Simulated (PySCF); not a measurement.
# What BP86 and B3LYP cost for C6H7NOS

C6H7NOS (SMILES Oc1cc(C2CC2)ns1) has 16 atoms, and is taken here as neutral and with spin multiplicity 1. An NMR calculation at the B3LYP/pcSseg-1 level (195 basis functions) took 27 s in PySCF, on 1 thread of an Arm Neoverse V1. Every run below took under a minute.

Neighbour distances include: N–S 1.63 Å, C–S 1.74 Å, C–O 1.34 Å, C–N 1.31 Å. NMR calculations, computed with PySCF 2.14.0 (with in-house routines). Settings: pcSseg-1 (195 functions); density fitting. Hardware for each run: 1 thread of an Arm Neoverse V1.

| Method | Mean C shielding (ppm) | Mean H shielding (ppm) | HOMO–LUMO gap (eV) | Wall time |
| --- | --- | --- | --- | --- |
| BP86 | 97.3 | 29.38 | 4.46 | 43 s |
| B3LYP | 95.4 | 29.54 | 6.02 | 27 s |

With matching settings and hardware, B3LYP took about 0.63 times as long as BP86. A ratio under one can come from fewer iterations or a quieter host.

Each time is the wall time of a single run on a shared host, where other jobs can slow it. The results hold for the settings shown, and need not be converged.
